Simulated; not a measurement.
# The cost of calculations on C2H5NSi

C2H5NSi has 9 atoms, and is taken here as neutral and with spin multiplicity 1. A run at the CCSD(T)/def2-TZVPP level (205 basis functions) finished in 44 s, on 2 threads of an Intel Xeon Platinum 8559C (Emerald Rapids). Every run below took under a minute.

Neighbour distances include: Si–C 1.70 to 1.86 Å, C–N 1.27 Å, Si–H 1.48 Å, N–H 1.02 Å. Single points, computed with an electronic-structure code. Settings: def2-TZVPP (205 functions). Each one ran with 2 threads of an Intel Xeon Platinum 8559C (Emerald Rapids).

| Method | Energy (hartree) | Correlation energy (hartree) | HOMO–LUMO gap (eV) | Wall time | Notes |
| --- | --- | --- | --- | --- | --- |
| PBE-D4 | −423.13307 | – | – | 1.5 s |  |
| r²SCAN-D4 | −423.34071 | – | – | 2.1 s |  |
| B3LYP-D4 | −423.48474 | – | – | 1.8 s |  |
| PBE0-D4 | −423.16469 | – | 4.71 | 1.6 s |  |
| ωB97M-V | −423.36411 | – | – | 6.0 s |  |
| CCSD(T) | −422.71873 | −0.71275 | – | 44 s | 8 frozen orbitals |

With matching settings and hardware, r²SCAN-D4 took about 1.4 times as long as PBE-D4, ωB97M-V about 4.0 times and CCSD(T) about 29 times.

The CCSD(T) run was launched with `dft run in.yaml --threads 2 --pin off --events-out ev --progress --plain --max-ram 4352MiB`.

Each time is the wall time of a single run on a host shared with other jobs, which makes it rough. The program was a development build of December 2026, and later builds may differ in speed. Unless noted, its times include a search for a lower state from other starts. The results hold for the settings shown, and need not be converged.
